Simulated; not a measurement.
C4H7BO at 2 levels of theory: results, times and hardware

C4H7BO (SMILES BC(=C)C=CO) has 13 atoms, and is taken here as neutral and with spin multiplicity 1. A run at the r²SCAN-D4/def2-SVP level (119 basis functions) took 9.7 s, on 2 threads of an Intel Xeon at 2.5 GHz (Skylake/Cascade Lake). Every run below took under ten seconds.

Neighbour distances include: C–O 1.35 Å, C–C 1.33 to 1.46 Å, B–C 1.55 Å, O–H 0.97 Å. Single points, computed with an electronic-structure code. Each run used 2 threads of an Intel Xeon at 2.5 GHz (Skylake/Cascade Lake).

Method     Basis                     Energy (hartree)  HOMO–LUMO gap (eV)  Wall time  Notes
r²SCAN-D4  def2-SVP (119 functions)  −256.29653        2.84                9.7 s      no search from other starts
HF         STO-3G (37 functions)     −251.80604        –                   2.1 s

No cost ratio is given, since the runs differ in settings. A busy host probably lengthened the run of HF/STO-3G.

The r²SCAN-D4/def2-SVP run was launched with:
    dft run input.yaml --threads 2 --pin off --max-ram 5220MiB --events-out events.jsonl --progress --plain --runs-dir runs

Times are wall-clock times, each measured once on a host shared with other jobs, which makes it rough. The program was a development build of December 2026, and later builds may differ in speed. Unless noted, its times include a search for a lower state from other starts. The results hold for the settings shown, and need not be converged.
